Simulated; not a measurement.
# Mo18NiS36: results and run times by method

The system is a supercell of composition Mo18NiS36 with a charge of +1 per cell. A run at the HSE06 level (55 atoms, 1×1×1 shifted k mesh) finished in 76 s, on one NVIDIA H100 GPU and 2 threads of an AMD EPYC 7R13 (Zen 3). Every run below took under five minutes.

Cell: 55 atoms, edges of 9.367, 9.367 and 12.083 Å, angles of 90°, 90° and 120°, 16.69 Å³ per atom. Single points with forces, computed with an electronic-structure code. Settings: a 1×1×1 shifted k mesh; spin-polarised; total moment held. Each run used one NVIDIA H100 GPU and 2 threads of an AMD EPYC 7R13 (Zen 3).

| Method | Basis | Gap (eV) | Largest force (eV/Å) | Net moment (μB) | Wall time |
| --- | --- | --- | --- | --- | --- |
| LDA | PAW (an earlier set), 420 eV | 0.10 | 0.402 | 1.00 | 17 s |
| PBEsol | PAW (an earlier set), 420 eV | 0.18 | 0.234 | 1.00 | 14 s |
| r²SCAN | PAW (an earlier set), 500 eV | 0.76 | 0.265 | 1.00 | 34 s |
| HSE06 | PAW (an earlier set), 420 eV | – | 0.898 | – | 76 s |

No ratio to LDA is drawn for r²SCAN or HSE06, because of different settings or possibly different states. At one k point in this cell, the results of HSE06 may be off.

Each time is the wall time of a single run on a shared host, where other jobs can slow it. Other jobs may have used the GPU too. The program was a development build of December 2026, and later builds may differ in speed. With spin, its times can include a search for a lower state. Gaps lie between the cell's highest filled and lowest empty level on the k mesh. The 1×1×1 mesh is coarse, and a denser one would cost more. Some runs may not have reached the lowest state. The results hold for the settings shown, and need not be converged.
